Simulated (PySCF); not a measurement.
# C2H9FOSi2 at 2 levels of theory: results, times and hardware

C2H9FOSi2 (SMILES CCO[SiH](F)[SiH3]) has 15 atoms, and is taken here as neutral and with spin multiplicity 1. An NMR calculation at the PBE0/pcSseg-1 level (161 basis functions) took 17 s in PySCF, on 1 thread of an Arm Neoverse V2. Every run below took under a minute.

Neighbour distances include: Si–Si 2.29 Å, Si–F 1.62 Å, Si–O 1.61 Å, C–O 1.40 Å. NMR calculations with field gradients, run with PySCF 2.14.0 (with in-house routines). Settings: density fitting. Hardware for each run: 1 thread of an Arm Neoverse V2.
- KT2 (6-311+G(2d,p), 232 functions): 37 s; mean C shielding 149.0 ppm, mean H shielding 28.69 ppm, HOMO–LUMO gap 5.65 eV
- PBE0 (pcSseg-1, 161 functions): 17 s; mean C shielding 144.7 ppm, mean H shielding 28.63 ppm, HOMO–LUMO gap 8.07 eV

No cost ratio is given, since the runs differ in settings.

Times are wall-clock times, each measured once on a shared host, where other jobs can slow it. The results hold for the settings shown, and need not be converged.
